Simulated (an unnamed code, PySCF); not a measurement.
# Timings for C4H7BF2O: r²SCAN, CCSD(T) and more

C4H7BF2O (SMILES FB(F)C1CCOC1) has 15 atoms, and is taken here as neutral and with spin multiplicity 1. A run at the CCSD(T)/def2-SVP level (147 basis functions) needed 73 s in the unnamed code, on 4 threads of an Arm Neoverse N1. Every run below took under five minutes.

Neighbour distances include: C–O 1.41 Å, B–F 1.32 Å, C–C 1.53 to 1.54 Å, B–C 1.56 Å. Single points, run with the unnamed code. Each run used 4 threads of an Arm Neoverse N1.

| Method | Basis | Energy (hartree) | Correlation energy (hartree) | Wall time | Notes |
| --- | --- | --- | --- | --- | --- |
| MP2 | def2-TZVPP (346 functions) | −455.77618 | −1.49224 | 15 s | 8 frozen orbitals |
| CCSD(T) | def2-SVP (147 functions) | −455.00949 | −1.26447 | 73 s | 8 frozen orbitals |

No ratio is drawn from the two times, since the runs differ in settings.

Another geometry was used too. Neighbour distances include: B–F 1.32 Å, C–O 1.40 to 1.41 Å, C–C 1.55 Å, B–C 1.58 Å. NMR calculation with field gradients and fields on a grid, run with PySCF 2.14.0 (with in-house routines). Settings: pcSseg-1 (171 functions); density fitting; PBE0. Result: mean C shielding 135.2 ppm, mean H shielding 28.69 ppm, HOMO–LUMO gap 7.50 eV.

Another geometry was used too. Neighbour distances include: C–O 1.40 to 1.41 Å, B–F 1.32 Å, C–C 1.55 Å, B–C 1.58 Å. Single point, run with the unnamed code. Settings: def2-SVP (147 functions); no search from other starts. r²SCAN-D4 took 3.3 s on 4 threads of an Arm Neoverse N1. Result: energy −455.93837 hartree.

The CCSD(T)/def2-SVP run was launched with `dft run input.yaml --threads 4 --pin off --max-ram 7830MiB --events-out events.jsonl --progress --plain --runs-dir runs`.

Times are wall-clock times, each measured once on a shared host, where other jobs can slow it. The times of the unnamed code are those of a development build of December 2026. Unless noted, its times include a search for a lower state from other starts. Results belong to these settings; their convergence is not shown here.
